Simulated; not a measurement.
# What HF and r²SCAN cost for C2H3CaP

C2H3CaP has 7 atoms, and is taken here as neutral and with spin multiplicity 1. A run at the r²SCAN-D4/def2-SVP level (85 basis functions) needed 2.0 s, on 2 threads of an Arm Neoverse V1. Every run below took under ten seconds.

Neighbour distances: C–P 1.83 Å, C–C 1.32 Å, P–H 1.42 Å, C–H 1.07 Å. No bond of normal length joins C2H3P and Ca, which come within 9.14 Å. Single points, run with an electronic-structure code. Each one ran with 2 threads of an Arm Neoverse V1.
- r²SCAN-D4 (def2-SVP, 85 functions; no search from other starts): 2.0 s; energy −1096.46064 hartree
- HF (STO-3G, 35 functions): 0.12 s; energy −1083.32785 hartree

No ratio is drawn from the two times, since the runs differ in settings.

The r²SCAN-D4/def2-SVP run was launched with `dft run input.yaml --threads 2 --pin off --max-ram 4350MiB --events-out events.jsonl --progress --plain --runs-dir runs`.

Times are wall-clock times, each measured once on a host shared with other jobs, which makes it rough. The program was a development build of December 2026, and later builds may differ in speed. Unless noted, its times include a search for a lower state from other starts. Results belong to these settings; their convergence is not shown here.
